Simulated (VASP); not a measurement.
# HfFeO3 at 2 levels of theory: results, times and hardware

The system is a crystal of composition HfFeO3. A run at the PBE0 level (10 atoms, 3×3×3 k mesh) finished in 20 min in VASP, with 4 MPI ranks on an Intel Xeon Platinum 8259CL (Cascade Lake).

Cell: 10 atoms, space group R-3, edges of 5.436, 5.436 and 5.889 Å, angles of 62.5°, 90° and 60°, 12.75 Å³ per atom. Single points with forces and stress, computed with VASP 6.6.1. Settings: no spin polarisation.
- PBE (plane waves to 600 eV with PAW (Fe, Hf_pv, O); 6×6×6 mesh): 5.6 min with 1 MPI rank on an AMD EPYC (Zen 5); gap 0.26 eV, pressure −16.2 GPa, largest force 1.121 eV/Å
- PBE0 (plane waves to 520 eV with PAW (Fe, Hf_pv, O); 3×3×3 mesh; PRECFOCK = Fast): 20 min with 4 MPI ranks on an Intel Xeon Platinum 8259CL (Cascade Lake); gap 4.85 eV, pressure −20.7 GPa, largest force 1.175 eV/Å

No cost ratio is given, since the runs differ in hardware and settings. The forces show that the atoms are well away from equilibrium. The time of PBE0 includes a first step with PBE, which took 24 s.

Each step of the PBE0 run was launched with `mpirun -np 4 vasp_std > vasp.out`.

Each time is the wall time of a single run on a host shared with other jobs, which makes it rough. Gaps are read on the k mesh, which can miss the band edges. The results hold for the settings shown, and need not be converged.
